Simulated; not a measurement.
# Timings for CH3AlFLi: PBE, CCSD(T) and more

CH3AlFLi has 7 atoms, and is taken here as neutral and with spin multiplicity 1. A run at the CCSD(T)/def2-TZVPP level (165 basis functions) needed 23 s, on 2 threads of an Arm Neoverse V2. Every run below took under a minute.

Neighbour distances include: Al–C 1.87 Å, Li–Al 2.53 Å, C–F 1.37 Å, Li–C 2.07 Å. Single points, computed with an electronic-structure code. Settings: def2-TZVPP (165 functions). Each one ran with 2 threads of an Arm Neoverse V2.
- PBE-D4: 1.4 s; energy −389.41381 hartree
- r²SCAN-D4: 3.1 s; energy −389.62090 hartree
- B3LYP-D4: 2.1 s; energy −389.76114 hartree
- PBE0-D4: 1.9 s; energy −389.44028 hartree, HOMO–LUMO gap 3.93 eV
- ωB97M-V: 7.5 s; energy −389.64385 hartree
- CCSD(T) (7 frozen orbitals): 23 s; energy −389.02454 hartree, correlation energy −0.60293 hartree

On like hardware and at like settings, r²SCAN-D4 took about 2.1 times as long as PBE-D4, ωB97M-V about 5.2 times and CCSD(T) about 16 times.

The CCSD(T) run was launched with `dft run in.yaml --threads 2 --pin off --events-out ev --progress --plain --max-ram 4352MiB`.

Each time is the wall time of a single run on a shared host, where other jobs can slow it. The program was a development build of December 2026, and later builds may differ in speed. Unless noted, its times include a search for a lower state from other starts. The results hold for the settings shown, and need not be converged.
